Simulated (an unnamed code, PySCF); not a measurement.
# How long does PBE0 take for C20H12?

C20H12 (SMILES c1cc2cccc3c4cccc5cccc(c(c1)c23)c54) has 32 atoms, and is taken here as neutral and with spin multiplicity 1.

Neighbour distances: C–C 1.39 to 1.47 Å, C–H 1.10 Å. Single points, run with the unnamed code. Each one ran with 8 threads of an Intel Xeon Platinum 8259CL (Cascade Lake).

| Method | Basis | Energy (hartree) | Correlation energy (hartree) | HOMO–LUMO gap (eV) | Wall time | Notes |
| --- | --- | --- | --- | --- | --- | --- |
| PBE-D4 | def2-SVP (340 functions) | −767.94573 | – | 1.88 | 6.0 s | no search from other starts; started from an earlier run |
| r²SCAN-D4 | def2-TZVP (692 functions) | −769.24826 | – | 1.99 | 23 s | no search from other starts; density fitting; started from an earlier run; also forces |
| HF | 6-31G (204 functions) | −764.12745 | – | 7.52 | 4.3 s | no search from other starts |
| B3LYP-D3(BJ) | def2-mTZVPP (440 functions) | −769.71319 | – | – | 14 s | density fitting; also forces |
| PBE0-D4 | def2-SVP (340 functions) | −768.00793 | – | 3.22 | 13 s | no search from other starts; started from an earlier run |
| MP2 | def2-SVP (340 functions) | −766.41166 | −2.58010 | – | 30 s | 20 frozen orbitals; no search from other starts; started from an earlier run |
| RPA@PBE | def2-SVP (340 functions) | −767.64245 | −3.94648 | – | 17 s | 20 frozen orbitals; no search from other starts; started from an earlier run |

No ratio to PBE-D4/def2-SVP is drawn for the higher levels, because of different settings or a start from an earlier run.

Another geometry was used too. Neighbour distances: C–C 1.37 to 1.47 Å, C–H 1.09 Å. NMR calculations, computed with PySCF 2.14.0 (with in-house routines). Settings: pcSseg-2 (888 functions); density fitting. Each one ran with 4 threads of an Intel Xeon at 2.6 GHz.

| Method | Mean C shielding (ppm) | Mean H shielding (ppm) | HOMO–LUMO gap (eV) |
| --- | --- | --- | --- |
| KT3 | 55.9 | 23.69 | 1.93 |
| PBE0 | 47.1 | 23.18 | 3.25 |

The RPA@PBE/def2-SVP run was launched with `dft run in.yaml --threads 8 --pin off --events-out ev --progress --plain --max-ram 19148MiB`.

Each time is the wall time of a single run on a host shared with other jobs, which makes it rough. The times of the unnamed code are those of a development build of December 2026. Unless noted, its times include a search for a lower state from other starts. Results belong to these settings; their convergence is not shown here.
